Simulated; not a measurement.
# What PBE and PBE0 cost for Li12F12

Li12F12 has 24 atoms, and is taken here with a charge of +1 and with spin multiplicity 2. A run at the PBE0-D4/def2-SVP level (276 basis functions) needed 38 s, on 4 threads of an Arm Neoverse V2, building on an earlier run. Every run below took under a minute.

Neighbour distances: Li–F 1.80 to 2.04 Å, Li–Li 2.52 to 3.17 Å. Single points, run with an electronic-structure code. Settings: def2-SVP (276 functions); unrestricted; no search from other starts; started from an earlier run. Hardware for each run: 4 threads of an Arm Neoverse V2.

| Method | Energy (hartree) | Wall time |
| --- | --- | --- |
| PBE-D4 | −1287.37876 | 27 s |
| PBE0-D4 | −1287.38061 | 38 s |

No ratio is drawn from the two times, because of a start from an earlier run.

The PBE0-D4 run was launched with `dft run in.yaml --threads 4 --pin off --events-out ev --progress --plain --max-ram 6963MiB`.

Times are wall-clock times, each measured once on a shared host, where other jobs can slow it. The program was a development build of December 2026, and later builds may differ in speed. Results belong to these settings; their convergence is not shown here.
